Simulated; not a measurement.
ZrP79 at 2 levels of theory: results, times and hardware

The system is a slab of composition ZrP79. A run at the HSE06 level (80 atoms, 1×1×1 k mesh) took 2.5 min, on one NVIDIA GB300 GPU and 8 threads of an Arm Neoverse V2. Every run below took under five minutes.

Cell: 80 atoms, edges of 16.426, 17.731 and 18.000 Å, angles of 90°. Single point with forces, populations and analysis of states, computed with an electronic-structure code. Settings: plane waves to 420 eV with PAW; a 1×1×1 k mesh; spin-polarised. HSE06 took 2.5 min on one NVIDIA GB300 GPU and 8 threads of an Arm Neoverse V2. Result: largest force 0.377 eV/Å.

At one k point in this cell, the results of HSE06 may be off.

Starting cell: 80 atoms, edges of 16.426, 17.731 and 18.000 Å, angles of 90°. Its atoms' positions may differ from those above. Relaxation of the atoms, computed with an electronic-structure code. Further output: populations. Settings: plane waves to 420 eV with PAW; a 1×1×1 k mesh; spin-polarised. PBEsol took 69 s on one NVIDIA GB300 GPU and 8 threads of an Arm Neoverse V2. Result: gap 0.26 eV, net moment 1.00 μB.

The HSE06 run was launched with:
    dft run in.yaml --threads 8 --pin off --max-ram 118750MiB --runs-dir r --events-out ev --progress --plain --backend cuda --devices 0,

Each time is the wall time of a single run on a host shared with other jobs, which makes it rough. Other jobs may have used the GPU too. The times of the program are those of a development build of December 2026. With spin, its times can include a search for a lower state. Gaps lie between the cell's highest filled and lowest empty level on the k mesh. Results belong to these settings; their convergence is not shown here.
